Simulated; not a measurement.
# The cost of calculations on CHLiOSi

CHLiOSi (SMILES [Li][Si][CH][O]) has 5 atoms, and is taken here as neutral and with spin multiplicity 3, which need not be its ground state. A run at the r²SCAN-D4/def2-SVP level (60 basis functions) needed 8.2 s, on 1 thread of an Intel Xeon at 2.5 GHz (Skylake/Cascade Lake). Every run below took under ten seconds.

Neighbour distances: Si–C 1.87 Å, Li–Si 2.42 Å, C–O 1.22 Å, C–H 1.19 Å. Single points, computed with an electronic-structure code. Settings: unrestricted. Hardware for each run: 1 thread of an Intel Xeon at 2.5 GHz (Skylake/Cascade Lake).
- r²SCAN-D4 (def2-SVP, 60 functions; no search from other starts): 8.2 s; energy −410.57501 hartree
- HF (STO-3G, 25 functions): 4.8 s; energy −404.66964 hartree

No ratio is drawn from the two times, since the runs differ in settings. ⟨S²⟩ of the unrestricted determinant reaches 2.29, against 2.00 for a pure spin state. A busy host probably lengthened the runs of r²SCAN-D4/def2-SVP and HF/STO-3G.

The r²SCAN-D4/def2-SVP run was launched with `dft run input.yaml --threads 1 --pin off --max-ram 2610MiB --events-out events.jsonl --progress --plain --runs-dir runs`.

Each time is the wall time of a single run on a shared host, where other jobs can slow it. The program was a development build of December 2026, and later builds may differ in speed. Unless noted, its times include a search for a lower state from other starts. Results belong to these settings; their convergence is not shown here.
